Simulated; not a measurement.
# Timings for Si48C47BiH: PBEsol and HSE06

The system is a supercell of composition Si48C47BiH with a charge of +1 per cell. A run at the HSE06 level (97 atoms, 1×1×1 shifted k mesh) finished in 47 s, on one NVIDIA GB300 GPU and 8 threads of an Arm Neoverse V2.

Cell: 97 atoms, edges of 9.234, 10.663 and 10.076 Å, angles of 90°, 10.23 Å³ per atom. Single point with forces, populations and analysis of states, computed with an electronic-structure code. Settings: plane waves to 420 eV with PAW; a 1×1×1 shifted k mesh; spin-polarised; symmetry off. HSE06 took 47 s on one NVIDIA GB300 GPU and 8 threads of an Arm Neoverse V2. Result: largest force 0.396 eV/Å.

At one k point in this cell, the results of HSE06 may be off.

Starting cell: 97 atoms, edges of 9.234, 10.663 and 10.076 Å, angles of 90°, 10.23 Å³ per atom. Its atoms' positions may differ from those above. Relaxation of the atoms, run with an electronic-structure code. Further output: populations. Settings: plane waves to 420 eV with PAW; a 1×1×1 shifted k mesh; spin-polarised; symmetry off. PBEsol took 14 s on one NVIDIA GB300 GPU and 8 threads of an Arm Neoverse V2. Result: gap 0.37 eV, net moment 1.00 μB.

The HSE06 run was launched with `dft run in.yaml --threads 8 --pin off --max-ram 118750MiB --runs-dir r --events-out ev --progress --plain --backend cuda --devices 0,`.

Each time is the wall time of a single run on a shared host, where other jobs can slow it. Other jobs may have used the GPU too. The times of the program are those of a development build of December 2026. With spin, its times can include a search for a lower state. Gaps lie between the cell's highest filled and lowest empty level on the k mesh. The results hold for the settings shown, and need not be converged.
